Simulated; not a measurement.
# C2HClMg: results and run times by method

C2HClMg (SMILES C#[C][Mg][Cl]) has 5 atoms, and is taken here as neutral and with spin multiplicity 1. A run at the CCSD(T)/def2-TZVPP level (150 basis functions) needed 22 s, on 2 threads of an Arm Neoverse V2. Every run below took under a minute.

Neighbour distances: Mg–Cl 2.18 Å, Mg–C 2.00 Å, C–C 1.21 Å, C–H 1.07 Å. Single points, computed with an electronic-structure code. Settings: def2-TZVPP (150 functions). Each run used 2 threads of an Arm Neoverse V2.

| Method | Energy (hartree) | Correlation energy (hartree) | HOMO–LUMO gap (eV) | Wall time | Notes |
| --- | --- | --- | --- | --- | --- |
| PBE-D4 | −736.73678 | – | – | 1.2 s |  |
| r²SCAN-D4 | −737.04828 | – | – | 2.5 s |  |
| B3LYP-D4 | −737.19641 | – | – | 1.8 s |  |
| PBE0-D4 | −736.79674 | – | 6.88 | 1.4 s |  |
| ωB97M-V | −737.09360 | – | – | 5.5 s |  |
| CCSD(T) | −736.23720 | −0.73594 | – | 22 s | 8 frozen orbitals |

At the same numerical settings on the same kind of machine, r²SCAN-D4 took about 2.0 times as long as PBE-D4, ωB97M-V about 4.4 times and CCSD(T) about 17 times.

The CCSD(T) run was launched with `dft run in.yaml --threads 2 --pin off --events-out ev --progress --plain --max-ram 4352MiB`.

Each time is the wall time of a single run on a host shared with other jobs, which makes it rough. The times of the program are those of a development build of December 2026. Unless noted, its times include a search for a lower state from other starts. Results belong to these settings; their convergence is not shown here.
